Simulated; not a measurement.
# C2H2P2: results and run times by method

C2H2P2 (SMILES C1C2=PP12) has 6 atoms, and is taken here as neutral and with spin multiplicity 1. A run at the r²SCAN-D4/def2-SVP level (74 basis functions) took 1.8 s, on 1 thread of an Arm Neoverse V2.

Neighbour distances: P–P 2.12 Å, C–P 1.70 to 2.12 Å, C–C 1.46 Å, C–H 1.09 Å. Single points, run with an electronic-structure code. Each run used 1 thread of an Arm Neoverse V2.
- r²SCAN-D4 (def2-SVP, 74 functions; no search from other starts): 1.8 s; energy −759.62714 hartree
- HF (STO-3G, 30 functions): 0.16 s; energy −749.61566 hartree

No ratio is drawn from the two times, since the runs differ in settings.

The r²SCAN-D4/def2-SVP run was launched with `dft run input.yaml --threads 1 --pin off --max-ram 2610MiB --events-out events.jsonl --progress --plain --runs-dir runs`.

Each time is the wall time of a single run on a host shared with other jobs, which makes it rough. The times of the program are those of a development build of December 2026. Unless noted, its times include a search for a lower state from other starts. The results hold for the settings shown, and need not be converged.
